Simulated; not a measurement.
# Si24SbO46 at 3 levels of theory: results, times and hardware

The system is a supercell of composition Si24SbO46 with a charge of +1 per cell. A run at the HSE06 level (71 atoms, 1×1×1 shifted k mesh) took 44 s, on one NVIDIA H100 GPU and 2 threads of an AMD EPYC 7R13 (Zen 3).

Cell: 71 atoms, edges of 9.902, 9.902 and 10.886 Å, angles of 90°, 90° and 120°, 13.02 Å³ per atom. Single points with forces, populations and analysis of states, run with an electronic-structure code. Settings: a 1×1×1 shifted k mesh; no spin polarisation; symmetry off.
- PBE (plane waves to 420 eV with PAW): 8.2 s on one NVIDIA H100 GPU and 4 threads of an AMD EPYC 7R13 (Zen 3); gap 1.57 eV, largest force 0.135 eV/Å
- r²SCAN (plane waves to 500 eV with PAW): 8.2 s on one NVIDIA H100 GPU and 4 threads of an AMD EPYC 7R13 (Zen 3); gap 1.86 eV, largest force 0.290 eV/Å
- HSE06 (plane waves to 420 eV with PAW; also fields on a grid): 44 s on one NVIDIA H100 GPU and 2 threads of an AMD EPYC 7R13 (Zen 3); gap 2.62 eV, largest force 0.396 eV/Å

No ratio to PBE is drawn for r²SCAN or HSE06, since the runs differ in hardware or settings. The gap is 1.05 eV wider with HSE06 than with PBE.

The HSE06 run was launched with `dft run in.yaml --threads 2 --pin off --max-ram 30400MiB --runs-dir r --events-out ev --progress --plain --backend cuda --devices 0, --max-vram 18GiB`.

Times are wall-clock times, each measured once on a shared host, where other jobs can slow it. Other jobs may have used the GPU too. The program was a development build of December 2026, and later builds may differ in speed. Gaps lie between the cell's highest filled and lowest empty level on the k mesh. The 1×1×1 mesh is coarse, and a denser one would cost more. The results hold for the settings shown, and need not be converged.
